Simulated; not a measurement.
# HgSnF6 at 5 levels of theory: results, times and hardware

The system is a crystal of composition HgSnF6. A run at the HSE06 level (8 atoms, 4×4×4 k mesh) finished in 2.7 min, on 4 threads of an Arm Neoverse N1. Every run below took under five minutes.

Cell: 8 atoms, space group R-3, edges of 5.877 Å, angles of 51.8°, 14.49 Å³ per atom. Single points with forces, stress and bands on a path, run with an electronic-structure code. Settings: no spin polarisation. Each run used 4 threads of an Arm Neoverse N1.

| Method | Basis | k mesh | Gap (eV) | Pressure (GPa) | Largest force (eV/Å) | Wall time | Notes |
| --- | --- | --- | --- | --- | --- | --- | --- |
| PBE | PAW, 420 eV | 6×6×6 | 2.58 | 6.3 | 0.345 | 10 s | also fields on a grid |
| r²SCAN | PAW, 500 eV | 6×6×6 | 3.17 | 1.1 | 0.017 | 15 s | also fields on a grid |
| HSE06 | PAW, 420 eV | 4×4×4 | 4.52 | 1.7 | 0.169 | 2.7 min |  |
| PBE0 | PAW, 420 eV | 4×4×4 | 5.28 | 1.6 | 0.170 | 2.7 min | also fields on a grid |

No ratio to PBE is drawn for r²SCAN, HSE06 or PBE0, since the runs differ in settings.

Starting cell: 8 atoms, space group R-3, edges of 5.951 Å, angles of 53.2°, 15.67 Å³ per atom. Relaxation of cell and atoms, run with an electronic-structure code. Settings: plane waves to 500 eV with PAW; a 6×6×6 k mesh; no spin polarisation. r²SCAN+rVV10 took 98 s on 4 threads of an Arm Neoverse N1. Result: relaxed volume 14.49 Å³/atom, gap 3.12 eV.

The HSE06 run was launched with `dft run input.yaml --threads 4 --pin off --max-ram 5529MiB --backend cpu --events-out ev --progress --plain --runs-dir out`.

Times are wall-clock times, each measured once on a shared host, where other jobs can slow it. The program was a development build of December 2026, and later builds may differ in speed. Gaps are read on the k mesh, which can miss the band edges. The results hold for the settings shown, and need not be converged.
